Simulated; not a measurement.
# The cost of calculations on C5H4ClNS2

C5H4ClNS2 (SMILES C=Nc1cc(Cl)c(S)s1) has 13 atoms, and is taken here as neutral and with spin multiplicity 1. A run at the r²SCAN-D4/def2-SVP level (158 basis functions) needed 2.8 s, on 4 threads of an Arm Neoverse V1. Every run below took under ten seconds.

Neighbour distances include: C–Cl 1.72 Å, C–S 1.73 to 1.75 Å, C–N 1.26 to 1.36 Å, C–C 1.37 to 1.41 Å. Single points, computed with an electronic-structure code. Each one ran with 4 threads of an Arm Neoverse V1.

| Method | Basis | Energy (hartree) | Wall time | Notes |
| --- | --- | --- | --- | --- |
| r²SCAN-D4 | def2-SVP (158 functions) | −1503.43633 | 2.8 s | no search from other starts |
| HF | STO-3G (61 functions) | −1483.95568 | 0.30 s |  |

No ratio is drawn from the two times, since the runs differ in settings.

The r²SCAN-D4/def2-SVP run was launched with `dft run input.yaml --threads 4 --pin off --max-ram 7830MiB --events-out events.jsonl --progress --plain --runs-dir runs`.

Times are wall-clock times, each measured once on a host shared with other jobs, which makes it rough. The program was a development build of December 2026, and later builds may differ in speed. Unless noted, its times include a search for a lower state from other starts. The results hold for the settings shown, and need not be converged.
